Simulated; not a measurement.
# SiN4H8: results and run times by method

SiN4H8 has 13 atoms, and is taken here as neutral and with spin multiplicity 3, which need not be its ground state. A run at the PBE0-D4/def2-TZVP level (209 basis functions) finished in 27 s, on 4 threads of an Intel Xeon at 2.5 GHz. Every run below took under a minute.

Neighbour distances: Si–N 1.73 Å, N–H 1.02 Å. Single points, computed with an electronic-structure code. Settings: def2-TZVP (209 functions); unrestricted; no search from other starts. Each one ran with 4 threads of an Intel Xeon at 2.5 GHz.

| Method | Energy (hartree) | Wall time | Notes |
| --- | --- | --- | --- |
| PBE-D4 | −512.95737 | 13 s | started from an earlier run |
| r²SCAN-D4 | −513.20757 | 40 s | started from an earlier run |
| PBE0-D4 | −512.97138 | 27 s |  |

No ratio to PBE-D4 is drawn for r²SCAN-D4 or PBE0-D4, because of different settings or a start from an earlier run.

The PBE0-D4 run was launched with `dft run in.yaml --threads 4 --pin off --events-out ev --progress --plain --max-ram 4787MiB`.

Each time is the wall time of a single run on a shared host, where other jobs can slow it. The times of the program are those of a development build of December 2026. The results hold for the settings shown, and need not be converged.
